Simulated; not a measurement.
# What PBE and PBE0 cost for K2Cl2

K2Cl2 has 4 atoms, and is taken here as neutral and with spin multiplicity 3, which need not be its ground state. A run at the PBE0-D4/def2-TZVP level (140 basis functions) took 9.0 s, on 4 threads of an Arm Neoverse V2.

Neighbour distances: K–K 3.92 Å, K–Cl 2.88 Å. Single points, computed with an electronic-structure code. Settings: def2-TZVP (140 functions); unrestricted; no search from other starts. Each run used 4 threads of an Arm Neoverse V2.

| Method | Energy (hartree) | Wall time | Notes |
| --- | --- | --- | --- |
| PBE-D4 | −2119.50606 | 6.0 s | started from an earlier run |
| r²SCAN-D4 | −2120.17624 | 15 s | started from an earlier run |
| PBE0-D4 | −2119.65823 | 9.0 s |  |

No ratio to PBE-D4 is drawn for r²SCAN-D4 or PBE0-D4, because of different settings or a start from an earlier run.

The PBE0-D4 run was launched with `dft run in.yaml --threads 4 --pin off --events-out ev --progress --plain --max-ram 3916MiB`.

Each time is the wall time of a single run on a host shared with other jobs, which makes it rough. The times of the program are those of a development build of December 2026. The results hold for the settings shown, and need not be converged.
